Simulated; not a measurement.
# The cost of calculations on AlGeH4F

AlGeH4F has 7 atoms, and is taken here as neutral and with spin multiplicity 1. A run at the CCSD(T)/def2-TZVP level (140 basis functions) finished in 13 s, on 1 thread of an Intel Xeon 6975P-C (Granite Rapids). Every run below took under a minute.

Neighbour distances: Al–Ge 2.59 Å, Al–F 1.67 Å, Ge–H 1.60 to 1.70 Å, Al–H 1.57 to 1.80 Å. Single points, computed with an electronic-structure code. Each one ran with 1 thread of an Intel Xeon 6975P-C (Granite Rapids).

| Method | Basis | Energy (hartree) | Correlation energy (hartree) | HOMO–LUMO gap (eV) | Dipole (D) | Wall time | Notes |
| --- | --- | --- | --- | --- | --- | --- | --- |
| PBE0 | def2-TZVPD (173 functions) | −2421.31194 | – | 6.20 | 2.14 | 4.2 s | also forces |
| CCSD(T) | def2-TZVP (140 functions) | −2419.78685 | −0.63530 | – | – | 13 s | 15 frozen orbitals |

No cost ratio is given, since the runs differ in settings.

Another geometry was used too. Neighbour distances: Al–Ge 2.61 Å, Al–F 1.65 Å, Ge–H 1.61 to 1.87 Å, Al–H 1.53 to 1.71 Å. Single point, run with an electronic-structure code. Settings: def2-SVP (84 functions); no search from other starts. r²SCAN-D4 took 1.2 s on 1 thread of an Intel Xeon 6975P-C (Granite Rapids). Result: energy −2421.22652 hartree, HOMO–LUMO gap 4.63 eV.

The CCSD(T)/def2-TZVP run was launched with `dft run input.yaml --threads 1 --pin off --max-ram 2610MiB --events-out events.jsonl --progress --plain --runs-dir runs`.

Times are wall-clock times, each measured once on a shared host, where other jobs can slow it. The times of the program are those of a development build of December 2026. Unless noted, its times include a search for a lower state from other starts. Results belong to these settings; their convergence is not shown here.
